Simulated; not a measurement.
# How long does CCSD(T) take for C2H4CuFSi?

C2H4CuFSi (SMILES F[Si]1([Cu])CC1) has 9 atoms, and is taken here as neutral and with spin multiplicity 1. A run at the CCSD(T)/def2-SVP level (111 basis functions) took 13 s, on 2 threads of an Intel Xeon 6975P-C (Granite Rapids). Every run below took under a minute.

Neighbour distances include: Cu–Si 2.21 Å, Si–F 1.66 Å, Si–C 1.88 Å, C–C 1.58 Å. Single points, run with an electronic-structure code. Each run used 2 threads of an Intel Xeon 6975P-C (Granite Rapids).

| Method | Basis | Energy (hartree) | Correlation energy (hartree) | Wall time | Notes |
| --- | --- | --- | --- | --- | --- |
| MP2 | def2-TZVPP (255 functions) | −2107.03858 | −1.57334 | 5.7 s | 13 frozen orbitals |
| CCSD(T) | def2-SVP (111 functions) | −2105.88462 | −0.97042 | 13 s | 13 frozen orbitals |

No ratio is drawn from the two times, since the runs differ in settings.

Another geometry was used too. Neighbour distances include: Cu–Si 2.23 Å, Si–F 1.66 Å, Si–C 1.90 Å, C–C 1.53 Å. Single point, run with an electronic-structure code. Settings: def2-SVP (111 functions); no search from other starts. r²SCAN-D4 took 2.1 s on 2 threads of an Intel Xeon 6975P-C (Granite Rapids). Result: energy −2107.89349 hartree, HOMO–LUMO gap 2.28 eV.

The CCSD(T)/def2-SVP run was launched with `dft run input.yaml --threads 2 --pin off --max-ram 4350MiB --events-out events.jsonl --progress --plain --runs-dir runs`.

Each time is the wall time of a single run on a shared host, where other jobs can slow it. The times of the program are those of a development build of December 2026. Unless noted, its times include a search for a lower state from other starts. Results belong to these settings; their convergence is not shown here.
